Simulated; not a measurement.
What PBE and PBE0 cost for CH3ClInLiN

CH3ClInLiN has 8 atoms, and is taken here with a charge of +1 and with spin multiplicity 1. A run at the PBE0-D4/def2-SVP level (96 basis functions) finished in 6.0 s, on 1 thread of an Arm Neoverse V1. Every run below took under ten seconds.

Neighbour distances include: In–Cl 2.50 Å, In–N 2.61 Å, C–N 1.26 Å, N–H 1.03 Å. No bond of normal length joins CH3ClInN and Li, which come within 2.54 Å. Single point with forces, run with an electronic-structure code. Settings: def2-SVP (96 functions); core potential. PBE0-D4 took 6.0 s on 1 thread of an Arm Neoverse V1. Result: energy −751.84779 hartree.

Another geometry was used too. Neighbour distances include: In–Cl 2.53 Å, In–N 2.64 Å, C–N 1.27 Å, N–H 1.04 Å. No bond of normal length joins CH3ClInN and Li, which come within 3.03 Å. Single point with forces, run with an electronic-structure code. Settings: def2-SVP (96 functions); core potential. PBE-D4 took 8.1 s on 1 thread of an Arm Neoverse N1. Result: energy −751.78877 hartree.

The PBE0-D4 run was launched with:
    dft run input.yaml --threads 1 --pin off --max-ram 2560MiB --backend cpu --events-out ev --progress --plain --runs-dir out

Each time is the wall time of a single run on a host shared with other jobs, which makes it rough. The times of the program are those of a development build of December 2026. Unless noted, its times include a search for a lower state from other starts. Results belong to these settings; their convergence is not shown here.
